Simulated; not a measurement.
# CBFSi: results and run times by method

CBFSi (SMILES B#C[Si]F) has 4 atoms, and is taken here as neutral and with spin multiplicity 1. A run at the r²SCAN-D4/def2-SVP level (60 basis functions) took 2.8 s, on 1 thread of an Intel Xeon at 2.5 GHz (Skylake/Cascade Lake).

Neighbour distances: Si–F 1.65 Å, Si–C 1.81 Å, B–C 1.31 Å. Single points, computed with an electronic-structure code. Each run used 1 thread of an Intel Xeon at 2.5 GHz (Skylake/Cascade Lake).

| Method | Basis | Energy (hartree) | Wall time | Notes |
| --- | --- | --- | --- | --- |
| r²SCAN-D4 | def2-SVP (60 functions) | −451.75527 | 2.8 s | no search from other starts |
| HF | STO-3G (24 functions) | −445.09158 | 1.3 s |  |

No cost ratio is given, since the runs differ in settings.

The r²SCAN-D4/def2-SVP run was launched with `dft run input.yaml --threads 1 --pin off --max-ram 2610MiB --events-out events.jsonl --progress --plain --runs-dir runs`.

Each time is the wall time of a single run on a shared host, where other jobs can slow it. The program was a development build of December 2026, and later builds may differ in speed. Unless noted, its times include a search for a lower state from other starts. The results hold for the settings shown, and need not be converged.
